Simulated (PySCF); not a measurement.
# Timings for C4H7BF2O3: PBE and PBE0

C4H7BF2O3 (SMILES FC(F)OC1CCOBO1) has 17 atoms, and is taken here as neutral and with spin multiplicity 1. An NMR calculation at the PBE0/pcSseg-1 level (205 basis functions) needed 68 s in PySCF, on 1 thread of an Arm Neoverse N1. Every run below took under five minutes.

Neighbour distances include: C–F 1.33 to 1.35 Å, C–O 1.36 to 1.41 Å, B–O 1.35 to 1.37 Å, C–C 1.51 to 1.52 Å. NMR calculations, run with PySCF 2.14.0 (with in-house routines). Settings: pcSseg-1 (205 functions); density fitting. Each run used 1 thread of an Arm Neoverse N1.

| Method | Mean C shielding (ppm) | Mean H shielding (ppm) | HOMO–LUMO gap (eV) | Wall time | Notes |
| --- | --- | --- | --- | --- | --- |
| PBE | 100.9 | 27.13 | 6.82 | 80 s |  |
| PBE0 | 108.2 | 27.19 | 9.35 | 68 s | continuum solvent, chloroform; also field gradients |

No cost ratio is given, since the runs differ in settings.

Each time is the wall time of a single run on a host shared with other jobs, which makes it rough. The results hold for the settings shown, and need not be converged.
